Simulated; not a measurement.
# Si2NH2 at 6 levels of theory: results, times and hardware

Si2NH2 has 5 atoms, and is taken here as neutral and with spin multiplicity 2. A run at the CCSD(T)/def2-TZVPP level (143 basis functions) finished in 30 s, on 2 threads of an Arm Neoverse V1. Every run below took under a minute.

Neighbour distances: Si–Si 2.27 Å, Si–N 1.54 Å, Si–H 1.54 Å, N–H 1.00 Å. Single points, run with an electronic-structure code. Settings: def2-TZVPP (143 functions); unrestricted. Each run used 2 threads of an Arm Neoverse V1.

| Method | Energy (hartree) | Correlation energy (hartree) | Wall time | Notes |
| --- | --- | --- | --- | --- |
| PBE-D4 | −634.53994 | – | 1.8 s |  |
| r²SCAN-D4 | −634.80738 | – | 5.0 s |  |
| B3LYP-D4 | −634.93673 | – | 3.1 s |  |
| PBE0-D4 | −634.58359 | – | 2.9 s |  |
| ωB97M-V | −634.82862 | – | 9.0 s |  |
| CCSD(T) | −633.88409 | −0.46250 | 30 s | 11 frozen orbitals |

No ratio to PBE-D4 is drawn for the higher levels, because of different settings or searches for a lower state.

The CCSD(T) run was launched with `dft run in.yaml --threads 2 --pin off --events-out ev --progress --plain --max-ram 4352MiB`.

Times are wall-clock times, each measured once on a host shared with other jobs, which makes it rough. The program was a development build of December 2026, and later builds may differ in speed. Unless noted, its times include a search for a lower state from other starts. Results belong to these settings; their convergence is not shown here.
